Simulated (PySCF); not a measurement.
C8H6O4: results and run times by method

C8H6O4 (SMILES CC(=O)c1coc(=O)c(C=O)c1) has 18 atoms, and is taken here as neutral and with spin multiplicity 1. A run at the B3LYP/def2-SVP level (198 basis functions) finished in 14 s in PySCF, on 1 thread of an AMD EPYC 7R13 (Zen 3). Every run below took under a minute.

Neighbour distances: C–O 1.20 to 1.40 Å, C–C 1.36 to 1.50 Å, C–H 1.08 to 1.10 Å. NMR calculation, computed with PySCF 2.14.0 (with in-house routines). Settings: pcSseg-1 (234 functions); density fitting; continuum solvent, dimethylsulfoxide. mPW1PW91 took 38 s on 1 thread of an AMD EPYC 7R13 (Zen 3). Result: mean C shielding 40.0 ppm, mean H shielding 25.60 ppm, HOMO–LUMO gap 4.86 eV.

The geometry is the same as above. Single point, computed with PySCF 2.14.0 (with in-house routines). Settings: def2-SVP (198 functions); density fitting; continuum solvent, dimethylsulfoxide. B3LYP took 14 s on 1 thread of an AMD EPYC 7R13 (Zen 3). Result: energy −608.90547 hartree, HOMO–LUMO gap 4.46 eV, dipole 6.84 D.

Times are wall-clock times, each measured once on a host shared with other jobs, which makes it rough. The results hold for the settings shown, and need not be converged.
